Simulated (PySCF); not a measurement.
# What BP86 and PBE0 cost for C2H4BF3O2

C2H4BF3O2 (SMILES COBOC(F)(F)F) has 12 atoms, and is taken here as neutral and with spin multiplicity 1. A TDDFT calculation at the PBE0/def2-SVPD level (207 basis functions) finished in 64 s in PySCF, on 1 thread of an Arm Neoverse N1. Every run below took under five minutes.

Neighbour distances include: C–F 1.34 Å, C–O 1.31 to 1.41 Å, B–O 1.32 to 1.39 Å, C–H 1.09 Å. TDDFT calculations with polarisability, computed with PySCF 2.14.0 (with in-house routines). Settings: density fitting.

| Method | Basis | Lowest singlet excitation (eV) | HOMO–LUMO gap (eV) | Wall time | Hardware | Notes |
| --- | --- | --- | --- | --- | --- | --- |
| BP86 | MINI (44 functions) | 6.89 | 6.72 | 4.1 s | 1 thread, Arm Neoverse V1 | 1 singlet and 5 triplets; continuum solvent, dichloromethane |
| PBE0 | def2-SVPD (207 functions) | 7.87 | 9.51 | 64 s | 1 thread, Arm Neoverse N1 | 8 singlets and 3 triplets |

No ratio is drawn from the two times, since the runs differ in hardware and settings.

Times are wall-clock times, each measured once on a host shared with other jobs, which makes it rough. The results hold for the settings shown, and need not be converged.
